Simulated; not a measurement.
# What r²SCAN and PBE0 cost for SiNH3Br

SiNH3Br (SMILES [NH2+]=[SiH]Br) has 6 atoms, and is taken here with a charge of +1 and with spin multiplicity 3, which need not be its ground state. A run at the PBE0/def2-TZVPD level (164 basis functions) finished in 12 s, on 2 threads of an Arm Neoverse V1. Every run below took under a minute.

Neighbour distances: Si–Br 2.12 Å, Si–N 1.65 Å, Si–H 1.47 Å, N–H 1.02 Å. Single point, computed with an electronic-structure code. Settings: def2-TZVPD (164 functions); unrestricted. PBE0 took 12 s on 2 threads of an Arm Neoverse V1. Result: energy −2919.36376 hartree.

Another geometry was used too. Neighbour distances: Si–Br 2.15 Å, Si–N 1.67 Å, Si–H 1.44 Å, N–H 1.02 Å. Single point, computed with an electronic-structure code. Settings: def2-SVP (79 functions); unrestricted; no search from other starts. r²SCAN-D4 took 2.6 s on 2 threads of an Arm Neoverse V1. Result: energy −2919.30996 hartree.

The PBE0/def2-TZVPD run was launched with `dft run input.yaml --threads 2 --pin off --max-ram 4350MiB --events-out events.jsonl --progress --plain --runs-dir runs`.

Times are wall-clock times, each measured once on a shared host, where other jobs can slow it. The times of the program are those of a development build of December 2026. Unless noted, its times include a search for a lower state from other starts. The results hold for the settings shown, and need not be converged.
